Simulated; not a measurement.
# How long does PBE0 take for C3H6CuF3S?

C3H6CuF3S has 14 atoms, and is taken here as neutral and with spin multiplicity 3, which need not be its ground state. A run at the PBE0-D4/def2-TZVP level (304 basis functions) finished in 60 s, on 4 threads of an Arm Neoverse V2. Every run below took under five minutes.

Neighbour distances include: Cu–S 2.23 Å, Cu–C 1.94 Å, C–S 1.83 Å, C–F 1.38 Å. Single points, computed with an electronic-structure code. Settings: def2-TZVP (304 functions); unrestricted; no search from other starts. Hardware for each run: 4 threads of an Arm Neoverse V2.

| Method | Energy (hartree) | Wall time | Notes |
| --- | --- | --- | --- |
| PBE-D4 | −2455.40770 | 12 s | started from an earlier run |
| r²SCAN-D4 | −2456.01730 | 27 s | started from an earlier run |
| PBE0-D4 | −2455.43076 | 60 s |  |

No ratio to PBE-D4 is drawn for r²SCAN-D4 or PBE0-D4, because of different settings or a start from an earlier run.

The PBE0-D4 run was launched with `dft run in.yaml --threads 4 --pin off --events-out ev --progress --plain --max-ram 4787MiB`.

Times are wall-clock times, each measured once on a host shared with other jobs, which makes it rough. The program was a development build of December 2026, and later builds may differ in speed. The results hold for the settings shown, and need not be converged.
